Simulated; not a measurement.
The cost of calculations on C5H8O2S

C5H8O2S (SMILES C=CS(=O)CC(C)=O) has 16 atoms, and is taken here as neutral and with spin multiplicity 1. A run at the CCSD(T)/def2-SVP level (156 basis functions) needed 1.7 min, on 2 threads of an Arm Neoverse V1.

Neighbour distances include: S–O 1.52 Å, C–S 1.82 to 1.89 Å, C–O 1.22 Å, C–C 1.34 to 1.53 Å. Single points, run with an electronic-structure code. Each one ran with 2 threads of an Arm Neoverse V1.

Method   Basis                       Energy (hartree)  Correlation energy (hartree)  Wall time  Notes
MP2      def2-TZVPP (371 functions)  −742.79888        −1.47625                      24 s       12 frozen orbitals
CCSD(T)  def2-SVP (156 functions)    −742.05113        −1.29383                      1.7 min    12 frozen orbitals

No cost ratio is given, since the runs differ in settings.

Another geometry was used too. Neighbour distances include: S–O 1.46 Å, C–S 1.82 to 1.89 Å, C–O 1.21 Å, C–C 1.31 to 1.50 Å. Single point, computed with an electronic-structure code. Settings: def2-SVP (156 functions); no search from other starts. r²SCAN-D4 took 4.8 s on 2 threads of an Arm Neoverse V1. Result: energy −743.30092 hartree, HOMO–LUMO gap 3.98 eV.

The CCSD(T)/def2-SVP run was launched with:
    dft run input.yaml --threads 2 --pin off --max-ram 5220MiB --events-out events.jsonl --progress --plain --runs-dir runs

Each time is the wall time of a single run on a host shared with other jobs, which makes it rough. The times of the program are those of a development build of December 2026. Unless noted, its times include a search for a lower state from other starts. Results belong to these settings; their convergence is not shown here.
